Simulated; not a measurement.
# GaNH5OCl at 2 levels of theory: results, times and hardware

GaNH5OCl has 9 atoms, and is taken here as neutral and with spin multiplicity 1. A geometry optimisation at the B3LYP/def2-SVP level (103 basis functions) finished in 31 s, on 2 threads of an Arm Neoverse V1. Every run below took under a minute.

Neighbour distances at the start include: Ga–Cl 2.17 Å, Ga–N 1.90 Å, Ga–H 1.55 Å, O–H 0.97 to 0.99 Å. No bond of normal length joins GaNH3Cl and H2O, which come within 2.26 Å. Geometry optimisation, computed with an electronic-structure code. Settings: def2-SVP (103 functions). B3LYP took 31 s on 2 threads of an Arm Neoverse V1. Result: energy −2517.69916 hartree, dipole 4.28 D.

Neighbour distances at the start include: Ga–Cl 2.23 Å, Ga–N 1.84 Å, Ga–H 1.55 Å, O–H 0.98 to 0.99 Å. No bond of normal length joins GaNH3Cl and H2O, which come within 2.57 Å. Geometry optimisation, run with an electronic-structure code. Settings: def2-SVP (103 functions). revPBE-D4 took 30 s on 2 threads of an Arm Neoverse V1. Result: energy −2517.38511 hartree, dipole 2.55 D.

The B3LYP run was launched with `dft run input.yaml --threads 2 --pin off --max-ram 3072MiB --backend cpu --events-out ev --progress --plain --runs-dir out`.

Times are wall-clock times, each measured once on a host shared with other jobs, which makes it rough. The program was a development build of December 2026, and later builds may differ in speed. Unless noted, its times include a search for a lower state from other starts. Results belong to these settings; their convergence is not shown here.
